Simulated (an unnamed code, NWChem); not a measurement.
# CH3GaO: results and run times by method

CH3GaO has 6 atoms, and is taken here as neutral and with spin multiplicity 1. A run at the CCSD(T)/def2-TZVPP level (152 basis functions) took 14 s in the unnamed code, on 4 threads of an Arm Neoverse V1, building on an earlier run.

Neighbour distances: Ga–C 2.22 Å, C–O 1.12 Å, Ga–H 1.57 Å. Single points, run with the unnamed code. Settings: no search from other starts. Each run used 4 threads of an Arm Neoverse V1.

| Method | Basis | Energy (hartree) | Correlation energy (hartree) | HOMO–LUMO gap (eV) | Wall time | Notes |
| --- | --- | --- | --- | --- | --- | --- |
| BLYP-D4 | def2-TZVP (128 functions) | −2040.04986 | – | 4.14 | 0.80 s | started from an earlier run |
| PBE-D4 | def2-TZVP (128 functions) | −2039.57180 | – | 4.14 | 1.4 s | started from an earlier run |
| r²SCAN-D4 | def2-TZVP (128 functions) | −2039.92332 | – | 4.62 | 1.6 s | started from an earlier run |
| HF | 6-31G (51 functions) | −2037.29681 | – | 13.45 | 0.25 s |  |
| BHLYP-D4 | def2-TZVP (128 functions) | −2039.91195 | – | 8.79 | 1.1 s | started from an earlier run |
| r²SCANh-D4 | def2-TZVP (128 functions) | −2039.90428 | – | 5.47 | 1.8 s | started from an earlier run |
| ωB97X-V | def2-TZVP (128 functions) | −2039.78192 | – | 11.18 | 2.8 s | started from an earlier run |
| PBE-QIDH | def2-TZVP (128 functions) | −2039.25152 | – | – | 1.6 s | 11 frozen orbitals; started from an earlier run |
| MP2 | def2-TZVP (128 functions) | −2038.35056 | −0.59984 | – | 1.4 s | 11 frozen orbitals; started from an earlier run |
| RPA@PBE | def2-TZVP (128 functions) | −2038.64927 | −0.95696 | – | 1.6 s | 11 frozen orbitals; started from an earlier run |
| CCSD(T) | def2-TZVPP (152 functions) | −2038.40124 | −0.65011 | – | 14 s | 11 frozen orbitals; started from an earlier run |

No ratio to PBE-D4/def2-TZVP is drawn for the higher levels, because of different settings or a start from an earlier run.

Another geometry was used too. Neighbour distances: Ga–C 2.13 Å, C–O 1.12 Å, Ga–H 1.54 Å. Single points with forces, run with NWChem 7.3.0. Each run used 1 thread of an Intel Xeon Platinum 8259CL (Cascade Lake).

| Method | Basis | Energy (hartree) | Correlation energy (hartree) | HOMO–LUMO gap (eV) | Dipole (D) | Notes |
| --- | --- | --- | --- | --- | --- | --- |
| PBE | 6-31G (51 functions) | −2039.11661 | – | 4.03 | 1.99 |  |
| B3LYP | 6-31G* (71 functions) | −2039.72087 | – | 6.06 | 2.13 | Cartesian functions |
| MP2 | 3-21G (46 functions) | −2027.89817 | −0.26296 | – | – | 11 frozen orbitals |

No ratio to PBE/6-31G is drawn for B3LYP/6-31G* or MP2/3-21G, since the runs differ in settings.

The CCSD(T)/def2-TZVPP run was launched with `dft run in.yaml --threads 4 --pin off --events-out ev --progress --plain --max-ram 3916MiB`.

Each time is the wall time of a single run on a host shared with other jobs, which makes it rough. The unnamed code was a development build of December 2026, and later builds may differ in speed. Results belong to these settings; their convergence is not shown here.
